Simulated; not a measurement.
# The cost of calculations on GeNH5O

GeNH5O (SMILES [NH2][GeH2][OH]) has 8 atoms, and is taken here as neutral and with spin multiplicity 1. A run at the CCSD(T)/def2-TZVPP level (180 basis functions) needed 65 s, on 2 threads of an Arm Neoverse V1. Every run below took under five minutes.

Neighbour distances include: Ge–O 1.78 Å, Ge–N 1.82 Å, Ge–H 1.54 to 1.55 Å, O–H 0.96 Å. Single points, computed with an electronic-structure code. Hardware for each run: 2 threads of an Arm Neoverse V1.

| Method | Basis | Energy (hartree) | Correlation energy (hartree) | HOMO–LUMO gap (eV) | Dipole (D) | Wall time | Notes |
| --- | --- | --- | --- | --- | --- | --- | --- |
| BLYP-D4 | def2-TZVPP (180 functions) | −2210.10572 | – | 5.69 | – | 1.9 s |  |
| revPBE-D4 | def2-TZVPP (180 functions) | −2209.88610 | – | 5.84 | – | 1.8 s |  |
| B97M-V | def2-TZVPP (180 functions) | −2209.65821 | – | 6.45 | – | 8.5 s |  |
| r²SCAN-D4 | def2-TZVPP (180 functions) | −2210.00169 | – | 6.57 | 2.10 | 4.5 s | also forces |
| HSE06-D4 | def2-TZVPP (180 functions) | −2209.66644 | – | 7.30 | – | 3.0 s |  |
| PBE0-D4 | def2-TZVPP (180 functions) | −2209.67264 | – | 8.08 | – | 2.5 s |  |
| r²SCAN0-D4 | def2-TZVPP (180 functions) | −2209.96392 | – | 8.60 | – | 4.9 s |  |
| B2PLYP | def2-TZVPP (180 functions) | −2209.61765 | – | – | – | 4.7 s | 11 frozen orbitals |
| MP2 | def2-QZVPP (353 functions) | −2208.75742 | −1.02217 | – | – | 17 s | 11 frozen orbitals |
| RPA@PBE | def2-TZVPP (180 functions) | −2208.76874 | −1.13509 | – | – | 4.3 s | 11 frozen orbitals |
| CCSD(T) | def2-TZVPP (180 functions) | −2208.45091 | −0.76489 | – | – | 65 s | 11 frozen orbitals |

With matching settings and hardware, B2PLYP/def2-TZVPP took about 2.5 times as long as BLYP-D4/def2-TZVPP, RPA@PBE/def2-TZVPP about 2.3 times and CCSD(T)/def2-TZVPP about 35 times. No ratio to BLYP-D4/def2-TZVPP is drawn for r²SCAN-D4/def2-TZVPP or MP2/def2-QZVPP, since the runs differ in settings.

The CCSD(T)/def2-TZVPP run was launched with `dft run in.yaml --threads 2 --pin off --events-out ev --progress --plain --max-ram 4352MiB`.

Times are wall-clock times, each measured once on a shared host, where other jobs can slow it. The times of the program are those of a development build of December 2026. Unless noted, its times include a search for a lower state from other starts. The results hold for the settings shown, and need not be converged.
